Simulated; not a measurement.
# Ge3N4: results and run times by method

Ge3N4 has 7 atoms, and is taken here with a charge of +1 and with spin multiplicity 2. A run at the PBE0-D4/def2-TZVP level (268 basis functions) finished in 35 s, on 4 threads of an Arm Neoverse V2. Every run below took under a minute.

Neighbour distances: Ge–Ge 2.96 Å, Ge–N 1.90 to 2.28 Å, N–N 1.26 to 1.32 Å. Single points, run with an electronic-structure code. Settings: def2-TZVP (268 functions); unrestricted; no search from other starts. Each run used 4 threads of an Arm Neoverse V2.
- BLYP-D4 (started from an earlier run): 9.5 s; energy −6449.96385 hartree
- PBE-D4 (started from an earlier run): 9.0 s; energy −6448.62538 hartree
- PBE0-D4: 35 s; energy −6448.72927 hartree

No ratio to PBE-D4 is drawn for PBE0-D4, since the runs differ in settings.

The PBE0-D4 run was launched with `dft run in.yaml --threads 4 --pin off --events-out ev --progress --plain --max-ram 4787MiB`.

Times are wall-clock times, each measured once on a shared host, where other jobs can slow it. The program was a development build of December 2026, and later builds may differ in speed. The results hold for the settings shown, and need not be converged.
